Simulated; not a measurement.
# Timings for C4H3BF2O: r²SCAN, CCSD(T) and more

C4H3BF2O (SMILES O=C1C=CC1B(F)F) has 11 atoms, and is taken here as neutral and with spin multiplicity 1. A run at the CCSD(T)/def2-SVP level (127 basis functions) needed 49 s, on 2 threads of an Intel Xeon at 2.7 GHz. Every run below took under a minute.

Neighbour distances include: C–O 1.19 Å, B–F 1.32 Å, C–C 1.35 to 1.60 Å, B–C 1.57 Å. Single points, run with an electronic-structure code. Hardware for each run: 2 threads of an Intel Xeon at 2.7 GHz.

| Method | Basis | Energy (hartree) | Correlation energy (hartree) | Wall time | Notes |
| --- | --- | --- | --- | --- | --- |
| MP2 | def2-TZVPP (290 functions) | −453.33992 | −1.43071 | 19 s | 8 frozen orbitals |
| CCSD(T) | def2-SVP (127 functions) | −452.57381 | −1.20605 | 49 s | 8 frozen orbitals |

No ratio is drawn from the two times, since the runs differ in settings.

Another geometry was used too. Neighbour distances include: C–O 1.19 Å, B–F 1.31 to 1.32 Å, C–C 1.34 to 1.58 Å, B–C 1.57 Å. Single point, run with an electronic-structure code. Settings: def2-SVP (127 functions); no search from other starts. r²SCAN-D4 took 2.9 s on 2 threads of an Intel Xeon at 2.7 GHz. Result: energy −453.49072 hartree.

The CCSD(T)/def2-SVP run was launched with `dft run input.yaml --threads 2 --pin off --max-ram 4350MiB --events-out events.jsonl --progress --plain --runs-dir runs`.

Each time is the wall time of a single run on a host shared with other jobs, which makes it rough. The times of the program are those of a development build of December 2026. Unless noted, its times include a search for a lower state from other starts. Results belong to these settings; their convergence is not shown here.
